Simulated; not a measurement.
# The cost of calculations on Mo18PS34

The system is a supercell of composition Mo18PS34. A run at the HSE06 level (53 atoms, 1×1×1 shifted k mesh) finished in 60 s, on one NVIDIA H100 GPU and 2 threads of an AMD EPYC 7R13 (Zen 3), building on an earlier run.

Cell: 53 atoms, edges of 9.367, 9.367 and 12.083 Å, angles of 90°, 90° and 120°, 17.32 Å³ per atom. Single points with forces, run with an electronic-structure code. Settings: a 1×1×1 shifted k mesh; spin-polarised; total moment held. Hardware for each run: one NVIDIA H100 GPU and 2 threads of an AMD EPYC 7R13 (Zen 3).

| Method | Basis | Gap (eV) | Largest force (eV/Å) | Net moment (μB) | Wall time | Notes |
| --- | --- | --- | --- | --- | --- | --- |
| PBE | PAW (an earlier set), 550 eV | 0.32 | 0.014 | 1.00 | 8.2 s |  |
| r²SCAN | PAW (an earlier set), 500 eV | 0.53 | 0.399 | 1.00 | 9.7 s |  |
| HSE06 | PAW (an earlier set), 420 eV | – | 0.734 | – | 60 s | started from an earlier run; also populations, field gradients and analysis of states |

No ratio to PBE is drawn for r²SCAN or HSE06, since the runs differ in settings. At one k point in this cell, the results of HSE06 may be off.

Times are wall-clock times, each measured once on a host shared with other jobs, which makes it rough. Other jobs may have used the GPU too. The times of the program are those of a development build of December 2026. With spin, its times can include a search for a lower state. Gaps lie between the cell's highest filled and lowest empty level on the k mesh. The 1×1×1 mesh is coarse, and a denser one would cost more. Results belong to these settings; their convergence is not shown here.
